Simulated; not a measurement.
# CH4AlInO: results and run times by method

CH4AlInO has 8 atoms, and is taken here as neutral and with spin multiplicity 1. A run at the CCSD(T)/def2-SVP level (92 basis functions) finished in 9.3 s, on 1 thread of an Intel Xeon Platinum 8488C (Sapphire Rapids). Every run below took under a minute.

Neighbour distances include: In–O 2.12 Å, Al–O 1.89 Å, Al–C 1.97 Å, C–O 1.51 Å. Single points, run with an electronic-structure code. Settings: core potential. Hardware for each run: 1 thread of an Intel Xeon Platinum 8488C (Sapphire Rapids).
- PBE0 (def2-TZVPD, 212 functions; also forces): 12 s; energy −548.12773 hartree, HOMO–LUMO gap 4.15 eV, dipole 5.87 D
- MP2 (def2-TZVPP, 210 functions; 11 frozen orbitals): 7.8 s; energy −547.03077 hartree, correlation energy −0.76698 hartree
- CCSD(T) (def2-SVP, 92 functions; 11 frozen orbitals): 9.3 s; energy −546.55660 hartree, correlation energy −0.51735 hartree

No ratio to PBE0/def2-TZVPD is drawn for MP2/def2-TZVPP or CCSD(T)/def2-SVP, since the runs differ in settings.

Another geometry was used too. Neighbour distances include: In–O 2.16 Å, Al–O 1.78 Å, Al–C 2.00 Å, C–O 1.53 Å. Single point, run with an electronic-structure code. Settings: def2-SVP (92 functions); no search from other starts; core potential. r²SCAN-D4 took 2.0 s on 1 thread of an Intel Xeon Platinum 8488C (Sapphire Rapids). Result: energy −548.12661 hartree, HOMO–LUMO gap 3.22 eV.

The CCSD(T)/def2-SVP run was launched with `dft run input.yaml --threads 1 --pin off --max-ram 2610MiB --events-out events.jsonl --progress --plain --runs-dir runs`.

Times are wall-clock times, each measured once on a host shared with other jobs, which makes it rough. The program was a development build of December 2026, and later builds may differ in speed. Unless noted, its times include a search for a lower state from other starts. Results belong to these settings; their convergence is not shown here.
